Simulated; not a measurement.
# Ag2Ga at 2 levels of theory: results, times and hardware

The system is a crystal of composition Ag2Ga. A run at the r²SCAN level (3 atoms, 12×12×16 k mesh) needed 5.3 min, on 1 thread of an Arm Neoverse N1.

Cell: 3 atoms, space group P-6m2, edges of 4.587, 4.587 and 2.905 Å, angles of 90°, 90° and 120°, 17.65 Å³ per atom. Single points with forces, stress, bands on a path, DOS, Bader charges, populations and fields on a grid, computed with an electronic-structure code. Settings: a 12×12×16 k mesh; no spin polarisation. Hardware for each run: 1 thread of an Arm Neoverse N1.

| Method | Basis | Gap (eV) | Pressure (GPa) | Wall time |
| --- | --- | --- | --- | --- |
| PBE | PAW, 420 eV | none | 0.0 | 2.7 min |
| r²SCAN | PAW, 500 eV | none | −3.1 | 5.3 min |

No ratio is drawn from the two times, since the runs differ in settings.

The r²SCAN run was launched with `dft run input.yaml --threads 1 --pin off --max-ram 2560MiB --backend cpu --events-out ev --progress --plain --runs-dir out`.

Each time is the wall time of a single run on a shared host, where other jobs can slow it. The times of the program are those of a development build of December 2026. The results hold for the settings shown, and need not be converged.
